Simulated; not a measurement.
# What PBE and B3LYP cost for C2HSSi

C2HSSi has 5 atoms, and is taken here as neutral and with spin multiplicity 2. A run at the B3LYP-D4/def2-TZVPP level (160 basis functions) took 6.5 s, on 2 threads of an Arm Neoverse V1. Every run below took under a minute.

Neighbour distances: C–S 1.56 Å, Si–C 1.72 Å, C–C 1.27 Å, Si–H 1.51 Å. Single points, computed with an electronic-structure code. Settings: def2-TZVPP (160 functions); unrestricted. Each one ran with 2 threads of an Arm Neoverse V1.
- PBE-D4: 6.0 s; energy −764.02881 hartree
- r²SCAN-D4: 12 s; energy −764.33588 hartree
- B3LYP-D4: 6.5 s; energy −764.47760 hartree
- PBE0-D4: 7.5 s; energy −764.07351 hartree
- ωB97M-V: 38 s; energy −764.35318 hartree

No ratio to PBE-D4 is drawn for the higher levels, because of searches for a lower state.

The B3LYP-D4 run was launched with `dft run in.yaml --threads 2 --pin off --events-out ev --progress --plain --max-ram 4352MiB`.

Each time is the wall time of a single run on a host shared with other jobs, which makes it rough. The times of the program are those of a development build of December 2026. Unless noted, its times include a search for a lower state from other starts. The results hold for the settings shown, and need not be converged.
